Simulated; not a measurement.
# The cost of calculations on CH2AlGe

CH2AlGe (SMILES [AlH2][C]#[Ge]) has 5 atoms, and is taken here as neutral and with spin multiplicity 2. A run at the r²SCAN-D4/def2-SVP level (74 basis functions) finished in 5.7 s, on 1 thread of an Arm Neoverse V2.

Neighbour distances: Ge–C 1.82 Å, Al–C 1.94 Å, Al–H 1.56 Å. Single points, computed with an electronic-structure code. Settings: unrestricted. Hardware for each run: 1 thread of an Arm Neoverse V2.
- r²SCAN-D4 (def2-SVP, 74 functions; no search from other starts): 5.7 s; energy −2358.19252 hartree
- HF (STO-3G, 34 functions): 1.8 s; energy −2329.19994 hartree

No cost ratio is given, since the runs differ in settings. ⟨S²⟩ of the unrestricted determinant reaches 1.44, against 0.75 for a pure spin state.

The r²SCAN-D4/def2-SVP run was launched with `dft run input.yaml --threads 1 --pin off --max-ram 2610MiB --events-out events.jsonl --progress --plain --runs-dir runs`.

Times are wall-clock times, each measured once on a host shared with other jobs, which makes it rough. The program was a development build of December 2026, and later builds may differ in speed. Unless noted, its times include a search for a lower state from other starts. Results belong to these settings; their convergence is not shown here.
